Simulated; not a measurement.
# The cost of calculations on PtGe2

The system is a crystal of composition PtGe2. A relaxation of cell and atoms at the r²SCAN level (6 atoms, 6×6×11 k mesh) finished in 3.1 min, on 2 threads of an Arm Neoverse V2.

Starting cell: 6 atoms, space group Pnnm, edges of 5.779, 6.197 and 2.914 Å, angles of 90°, 17.39 Å³ per atom. Relaxations of cell and atoms, run with an electronic-structure code. Settings: no spin polarisation.
- PBE (plane waves to 420 eV with PAW (an earlier set); 5×5×10 mesh): 16 s on 2 threads of an AMD EPYC 9R45 (Zen 5); relaxed volume 18.31 Å³/atom, no gap
- PBEsol (plane waves to 420 eV with PAW (an earlier set); 5×5×10 mesh): 17 s on 2 threads of an AMD EPYC 9R45 (Zen 5); relaxed volume 17.47 Å³/atom, no gap
- r²SCAN (plane waves to 500 eV with PAW; 6×6×11 mesh): 3.1 min on 2 threads of an Arm Neoverse V2; relaxed volume 17.70 Å³/atom, no gap

No ratio to PBE is drawn for r²SCAN, since the runs differ in hardware and settings.

The r²SCAN run was launched with `dft run input.yaml --threads 2 --pin off --max-ram 5120MiB --backend cpu --events-out ev --progress --plain --runs-dir out`.

Each time is the wall time of a single run on a shared host, where other jobs can slow it. The program was a development build of December 2026, and later builds may differ in speed. Results belong to these settings; their convergence is not shown here.
